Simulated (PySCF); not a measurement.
How long does PBE0 take for C6H12BNO?

C6H12BNO (SMILES CC=CN(C=O)B(C)C) has 21 atoms, and is taken here as neutral and with spin multiplicity 1. An NMR calculation at the PBE0/pcSseg-1 level (213 basis functions) took 53 s in PySCF, on 1 thread of an Arm Neoverse V1. Every run below took under five minutes.

Neighbour distances include: C–O 1.20 Å, C–N 1.40 to 1.42 Å, C–C 1.34 to 1.49 Å, B–N 1.46 Å. NMR calculations, run with PySCF 2.14.0 (with in-house routines). Settings: pcSseg-1 (213 functions); density fitting. Each run used 1 thread of an Arm Neoverse V1.

Method  Mean C shielding (ppm)  Mean H shielding (ppm)  HOMO–LUMO gap (eV)  Wall time  Notes
PBE     101.6                   28.61                   4.25                62 s
PBE0    104.8                   28.70                   6.44                53 s       also field gradients

No ratio is drawn from the two times, since the runs differ in settings.

Times are wall-clock times, each measured once on a shared host, where other jobs can slow it. Results belong to these settings; their convergence is not shown here.
